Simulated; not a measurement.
# Si12SbO22: results and run times by method

The system is a supercell of composition Si12SbO22 with a charge of +2 per cell. A run at the HSE06 level (35 atoms, 1×1×1 shifted k mesh) finished in 32 s, on one NVIDIA H100 GPU and 4 threads of an AMD EPYC 7R13 (Zen 3). Every run below took under a minute.

Cell: 35 atoms, edges of 9.902, 9.902 and 5.443 Å, angles of 90°, 90° and 120°, 13.20 Å³ per atom. Single points with forces, populations and analysis of states, computed with an electronic-structure code. Settings: a 1×1×1 shifted k mesh; spin-polarised; symmetry off.
- r²SCAN (plane waves to 500 eV with PAW): 36 s on 4 threads of an AMD EPYC 7R13 (Zen 3); gap 1.31 eV, largest force 0.301 eV/Å, net moment 1.00 μB
- HSE06 (plane waves to 420 eV with PAW): 32 s on one NVIDIA H100 GPU and 4 threads of an AMD EPYC 7R13 (Zen 3); gap 1.94 eV, largest force 0.446 eV/Å, net moment 1.00 μB

No cost ratio is given, since the runs differ in hardware and settings.

The HSE06 run was launched with `dft run in.yaml --threads 4 --pin off --max-ram 61750MiB --runs-dir r --events-out ev --progress --plain --backend cuda --devices 0, --max-vram 37GiB`.

Each time is the wall time of a single run on a host shared with other jobs, which makes it rough. Other jobs may have used the GPU too. The times of the program are those of a development build of December 2026. With spin, its times can include a search for a lower state. Gaps lie between the cell's highest filled and lowest empty level on the k mesh. The 1×1×1 mesh is coarse, and a denser one would cost more. The results hold for the settings shown, and need not be converged.
